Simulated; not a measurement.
# How long does PBE0 take for Si32H36?

Si32H36 has 68 atoms, and is taken here with a charge of −1 and with spin multiplicity 2. A run at the PBE0-D4/def2-TZVP level (1400 basis functions) finished in 44 s, on one NVIDIA H100 GPU and 10 threads of an AMD EPYC 7R13 (Zen 3). Every run below took under a minute.

Neighbour distances: Si–Si 2.35 to 2.36 Å, Si–H 1.50 to 1.51 Å. Single points, computed with an electronic-structure code. Settings: def2-TZVP (1400 functions); unrestricted; no search from other starts; density fitting. Each one ran with one NVIDIA H100 GPU and 10 threads of an AMD EPYC 7R13 (Zen 3).
- LDA (started from an earlier run): 18 s; energy −9249.18558 hartree
- PBE-D4 (started from an earlier run): 20 s; energy −9281.69139 hartree
- PBE0-D4: 44 s; energy −9282.58705 hartree

No ratio to PBE-D4 is drawn for PBE0-D4, since the runs differ in settings.

The PBE0-D4 run was launched with `dft run in.yaml --threads 10 --pin off --events-out ev --progress --plain --max-ram 110592MiB --backend cuda --devices 0, --max-vram 75GiB`.

Each time is the wall time of a single run on a shared host, where other jobs can slow it. The program was a development build of December 2026, and later builds may differ in speed. Results belong to these settings; their convergence is not shown here.
